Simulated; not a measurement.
# What HF and r²SCAN cost for C2H8SSeSi

C2H8SSeSi (SMILES CS[SiH2]C[SeH]) has 13 atoms, and is taken here as neutral and with spin multiplicity 1. A run at the r²SCAN-D4/def2-SVP level (136 basis functions) took 2.1 s, on 4 threads of an Arm Neoverse V1. Every run below took under ten seconds.

Neighbour distances include: C–Se 1.97 Å, Si–S 2.14 Å, C–S 1.82 Å, Si–C 1.91 Å. Single points, computed with an electronic-structure code. Each one ran with 4 threads of an Arm Neoverse V1.
- r²SCAN-D4 (def2-SVP, 136 functions; no search from other starts): 2.1 s; energy −3169.60598 hartree
- HF (STO-3G, 54 functions): 0.24 s; energy −3131.83602 hartree

No cost ratio is given, since the runs differ in settings.

The r²SCAN-D4/def2-SVP run was launched with `dft run input.yaml --threads 4 --pin off --max-ram 7830MiB --events-out events.jsonl --progress --plain --runs-dir runs`.

Each time is the wall time of a single run on a host shared with other jobs, which makes it rough. The program was a development build of December 2026, and later builds may differ in speed. Unless noted, its times include a search for a lower state from other starts. The results hold for the settings shown, and need not be converged.
